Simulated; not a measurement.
# Timings for C2F6N2P2Pt: PBE, PBE0 and more

C2F6N2P2Pt has 13 atoms, and is taken here with a charge of +1 and with spin multiplicity 2. A run at the PBE0-D4/def2-TZVP level (424 basis functions) took 2.4 min, on 6 threads of an Intel Xeon at 2.5 GHz.

Neighbour distances: Pt–P 2.27 Å, Pt–C 2.00 Å, P–F 1.59 Å, C–N 1.18 Å. Single points, run with an electronic-structure code. Settings: def2-TZVP (424 functions); unrestricted; no search from other starts; core potential. Each one ran with 6 threads of an Intel Xeon at 2.5 GHz.
- PBE-D4 (started from an earlier run): 63 s; energy −1586.08984 hartree
- r²SCAN-D4 (started from an earlier run): 1.8 min; energy −1586.77194 hartree
- PBE0-D4: 2.4 min; energy −1586.04121 hartree

No ratio to PBE-D4 is drawn for r²SCAN-D4 or PBE0-D4, because of different settings or a start from an earlier run.

The PBE0-D4 run was launched with `dft run in.yaml --threads 6 --pin off --events-out ev --progress --plain --max-ram 7833MiB`.

Times are wall-clock times, each measured once on a shared host, where other jobs can slow it. The program was a development build of December 2026, and later builds may differ in speed. Results belong to these settings; their convergence is not shown here.
